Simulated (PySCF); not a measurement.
# C3H8AlO3: results and run times by method

C3H8AlO3 (SMILES C[O+]([AlH3-])CC(=O)[O-]) has 15 atoms, and is taken here with a charge of −1 and with spin multiplicity 1. An NMR calculation at the PBE0/pcSseg-1 level (166 basis functions) took 37 s in PySCF, on 1 thread of an Arm Neoverse N1. Every run below took under a minute.

Neighbour distances include: Al–O 1.93 Å, C–O 1.24 to 1.45 Å, C–C 1.56 Å, Al–H 1.61 to 1.62 Å. NMR calculations, computed with PySCF 2.14.0 (with in-house routines). Settings: pcSseg-1 (166 functions); density fitting. Hardware for each run: 1 thread of an Arm Neoverse N1.

| Method | Mean C shielding (ppm) | Mean H shielding (ppm) | HOMO–LUMO gap (eV) | Wall time | Notes |
| --- | --- | --- | --- | --- | --- |
| CAM-B3LYP | 83.3 | 27.43 | 8.42 | 46 s |  |
| PBE0 | 87.6 | 27.34 | 6.07 | 37 s | also field gradients |

No cost ratio is given, since the runs differ in settings.

Times are wall-clock times, each measured once on a host shared with other jobs, which makes it rough. The results hold for the settings shown, and need not be converged.
